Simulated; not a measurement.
# How long does PBE0 take for C4H8GeOSi?

C4H8GeOSi (SMILES [SiH3]c1coc[c]1[GeH3]) has 15 atoms, and is taken here as neutral and with spin multiplicity 3, which need not be its ground state. A run at the PBE0/def2-SVPD level (229 basis functions) took 30 s, on 2 threads of an Intel Xeon 6975P-C (Granite Rapids).

Neighbour distances include: Ge–C 1.94 Å, Si–C 1.87 Å, C–O 1.36 Å, C–C 1.38 to 1.46 Å. Single point, run with an electronic-structure code. Settings: def2-SVPD (229 functions); unrestricted. PBE0 took 30 s on 2 threads of an Intel Xeon 6975P-C (Granite Rapids). Result: energy −2597.61626 hartree.

Another geometry was used too. Neighbour distances include: Ge–C 1.93 Å, Si–C 1.87 Å, C–O 1.34 Å, C–C 1.36 to 1.43 Å. Single point, run with an electronic-structure code. Settings: def2-SVP (160 functions); unrestricted; no search from other starts. r²SCAN-D4 took 6.0 s on 2 threads of an Intel Xeon 6975P-C (Granite Rapids). Result: energy −2598.08657 hartree.

The PBE0/def2-SVPD run was launched with `dft run input.yaml --threads 2 --pin off --max-ram 5220MiB --events-out events.jsonl --progress --plain --runs-dir runs`.

Each time is the wall time of a single run on a host shared with other jobs, which makes it rough. The times of the program are those of a development build of December 2026. Unless noted, its times include a search for a lower state from other starts. The results hold for the settings shown, and need not be converged.
